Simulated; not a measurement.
How long does r²SCAN take for Tl3PS4?

The system is a crystal of composition Tl3PS4. A relaxation of cell and atoms at the r²SCAN+rVV10 level (8 atoms, 6×6×6 k mesh) finished in 3.1 min, on 4 threads of an Arm Neoverse V2.

Starting cell: 8 atoms, space group R3m, edges of 17.040 Å, angles of 13.7°, 30.27 Å³ per atom. Relaxation of cell and atoms, run with an electronic-structure code. Further output: fields on a grid. Settings: plane waves to 500 eV with PAW; a 6×6×6 k mesh; no spin polarisation. r²SCAN+rVV10 took 3.1 min on 4 threads of an Arm Neoverse V2. Result: relaxed volume 30.10 Å³/atom, no gap.

Starting cell: 8 atoms, space group R3m, edges of 14.460 Å, angles of 17.5°, 29.75 Å³ per atom. Relaxation of cell and atoms, run with an electronic-structure code. Further output: fields on a grid. Settings: plane waves to 420 eV with PAW; a 6×6×6 k mesh; no spin polarisation. PBEsol took 2.7 min on 4 threads of an Arm Neoverse V2. Result: relaxed volume 30.27 Å³/atom, no gap.

The r²SCAN+rVV10 run was launched with:
    dft run input.yaml --threads 4 --pin off --max-ram 4608MiB --backend cpu --events-out ev --progress --plain --runs-dir out

Times are wall-clock times, each measured once on a host shared with other jobs, which makes it rough. The times of the program are those of a development build of December 2026. Results belong to these settings; their convergence is not shown here.
